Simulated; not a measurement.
# How long does CCSD(T) take for Cs3H3?

Cs3H3 has 6 atoms, and is taken here with a charge of +1 and with spin multiplicity 2. A run at the CCSD(T)/def2-TZVPP level (150 basis functions) finished in 2.0 min, on 4 threads of an Intel Xeon at 2.5 GHz, building on an earlier run. Every run below took under five minutes.

Neighbour distances: Cs–Cs 5.06 Å, Cs–H 2.72 Å. Single points, computed with an electronic-structure code. Settings: unrestricted; core potential. Each run used 4 threads of an Intel Xeon at 2.5 GHz.

| Method | Basis | Energy (hartree) | Correlation energy (hartree) | Wall time | Notes |
| --- | --- | --- | --- | --- | --- |
| PBE-D4 | def2-TZVP (105 functions) | −62.03503 | – | 4.0 s | no search from other starts; started from an earlier run |
| r²SCAN-D4 | def2-TZVP (105 functions) | −62.04703 | – | 7.5 s | no search from other starts; started from an earlier run |
| PBE0-D4 | def2-TZVP (105 functions) | −62.00464 | – | 18 s |  |
| CCSD(T) | def2-TZVPP (150 functions) | −61.60337 | −0.53268 | 2.0 min | no frozen orbitals; no search from other starts; started from an earlier run |

No ratio to PBE-D4/def2-TZVP is drawn for r²SCAN-D4/def2-TZVP, PBE0-D4/def2-TZVP or CCSD(T)/def2-TZVPP, because of different settings or a start from an earlier run.

The CCSD(T)/def2-TZVPP run was launched with `dft run in.yaml --threads 4 --pin off --events-out ev --progress --plain --max-ram 3916MiB`.

Each time is the wall time of a single run on a shared host, where other jobs can slow it. The times of the program are those of a development build of December 2026. Unless noted, its times include a search for a lower state from other starts. Results belong to these settings; their convergence is not shown here.
